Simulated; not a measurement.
# Timings for CH5ClGaSn: HF and r²SCAN

CH5ClGaSn has 9 atoms, and is taken here with a charge of +1 and with spin multiplicity 1. A run at the r²SCAN-D4/def2-SVP level (115 basis functions) took 1.7 s, on 2 threads of an Intel Xeon 6975P-C (Granite Rapids). Every run below took under ten seconds.

Neighbour distances include: Ga–Sn 2.95 Å, Sn–Cl 2.43 Å, Ga–Cl 2.53 Å, Ga–C 2.03 Å. Single points, run with an electronic-structure code. Each one ran with 2 threads of an Intel Xeon 6975P-C (Granite Rapids).
- r²SCAN-D4 (def2-SVP, 115 functions; no search from other starts; core potential): 1.7 s; energy −2639.85070 hartree, HOMO–LUMO gap 3.74 eV
- HF (STO-3G, 64 functions): 0.56 s; energy −8358.90684 hartree

No ratio is drawn from the two times, since the runs differ in settings.

The r²SCAN-D4/def2-SVP run was launched with `dft run input.yaml --threads 2 --pin off --max-ram 4350MiB --events-out events.jsonl --progress --plain --runs-dir runs`.

Each time is the wall time of a single run on a shared host, where other jobs can slow it. The times of the program are those of a development build of December 2026. Unless noted, its times include a search for a lower state from other starts. Results belong to these settings; their convergence is not shown here.
